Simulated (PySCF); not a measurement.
# C8H8ClP at 2 levels of theory: results, times and hardware

C8H8ClP (SMILES Clc1ccc(C2CC2)pc1) has 18 atoms, and is taken here as neutral and with spin multiplicity 1. An NMR calculation at the B3LYP/pcSseg-1 level (224 basis functions) needed 40 s in PySCF, on 1 thread of an Arm Neoverse V2. Every run below took under a minute.

Neighbour distances: C–Cl 1.74 Å, C–P 1.73 to 1.76 Å, C–C 1.39 to 1.51 Å, C–H 1.09 to 1.10 Å. NMR calculations, run with PySCF 2.14.0 (with in-house routines). Settings: pcSseg-1 (224 functions); density fitting. Each run used 1 thread of an Arm Neoverse V2.
- B3LYP: 40 s; mean C shielding 73.1 ppm, mean H shielding 27.68 ppm, HOMO–LUMO gap 4.69 eV
- PBE0 (continuum solvent, cyclohexane): 42 s; mean C shielding 79.1 ppm, mean H shielding 27.41 ppm, HOMO–LUMO gap 5.05 eV

No cost ratio is given, since the runs differ in settings.

Times are wall-clock times, each measured once on a host shared with other jobs, which makes it rough. Results belong to these settings; their convergence is not shown here.
